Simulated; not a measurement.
# How long does HSE06 take for Mo18AsHS35?

The system is a supercell of composition Mo18AsHS35. A run at the HSE06 level (55 atoms, 1×1×1 shifted k mesh) finished in 73 s, on 8 threads of an Intel Xeon 6975P-C (Granite Rapids), building on an earlier run.

Cell: 55 atoms, edges of 9.367, 9.367 and 12.083 Å, angles of 90°, 90° and 120°, 16.69 Å³ per atom. Single points with forces, computed with an electronic-structure code. Settings: a 1×1×1 shifted k mesh; no spin polarisation. Each run used 8 threads of an Intel Xeon 6975P-C (Granite Rapids).
- PBE (plane waves to 550 eV with PAW (an earlier set)): 9.8 s; gap 1.59 eV, largest force 0.013 eV/Å
- r²SCAN (plane waves to 500 eV with PAW (an earlier set)): 9.7 s; gap 1.72 eV, largest force 0.417 eV/Å
- HSE06 (plane waves to 420 eV with PAW (an earlier set); started from an earlier run; also populations and analysis of states): 73 s; largest force 0.579 eV/Å

No ratio to PBE is drawn for r²SCAN or HSE06, since the runs differ in settings. At one k point in this cell, the results of HSE06 may be off.

The HSE06 run was launched with `dft run input.yaml --threads 8 --pin off --max-ram 18841MiB --backend cpu --events-out ev --progress --plain --runs-dir out`.

Times are wall-clock times, each measured once on a host shared with other jobs, which makes it rough. The program was a development build of December 2026, and later builds may differ in speed. Gaps lie between the cell's highest filled and lowest empty level on the k mesh. The 1×1×1 mesh is coarse, and a denser one would cost more. Results belong to these settings; their convergence is not shown here.
